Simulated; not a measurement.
# C6H7F3 at 3 levels of theory: results, times and hardware

C6H7F3 (SMILES C=CC1CC1C(F)(F)F) has 16 atoms, and is taken here as neutral and with spin multiplicity 1. A run at the CCSD(T)/def2-SVP level (161 basis functions) took 2.8 min, on 2 threads of an Arm Neoverse V2. Every run below took under five minutes.

Neighbour distances: C–F 1.34 Å, C–C 1.33 to 1.51 Å, C–H 1.09 Å. Single points, run with an electronic-structure code. Hardware for each run: 2 threads of an Arm Neoverse V2.

| Method | Basis | Energy (hartree) | Correlation energy (hartree) | Wall time | Notes |
| --- | --- | --- | --- | --- | --- |
| MP2 | def2-TZVPP (377 functions) | −531.49891 | −1.71643 | 26 s | 9 frozen orbitals |
| CCSD(T) | def2-SVP (161 functions) | −530.60755 | −1.45046 | 2.8 min | 9 frozen orbitals |

No cost ratio is given, since the runs differ in settings.

Another geometry was used too. Neighbour distances: C–F 1.34 to 1.35 Å, C–C 1.32 to 1.51 Å, C–H 1.08 to 1.09 Å. Single point, run with an electronic-structure code. Settings: def2-SVP (161 functions); no search from other starts. r²SCAN-D4 took 5.1 s on 2 threads of an Arm Neoverse V2. Result: energy −531.67899 hartree, HOMO–LUMO gap 5.98 eV.

The CCSD(T)/def2-SVP run was launched with `dft run input.yaml --threads 2 --pin off --max-ram 5220MiB --events-out events.jsonl --progress --plain --runs-dir runs`.

Each time is the wall time of a single run on a shared host, where other jobs can slow it. The times of the program are those of a development build of December 2026. Unless noted, its times include a search for a lower state from other starts. The results hold for the settings shown, and need not be converged.
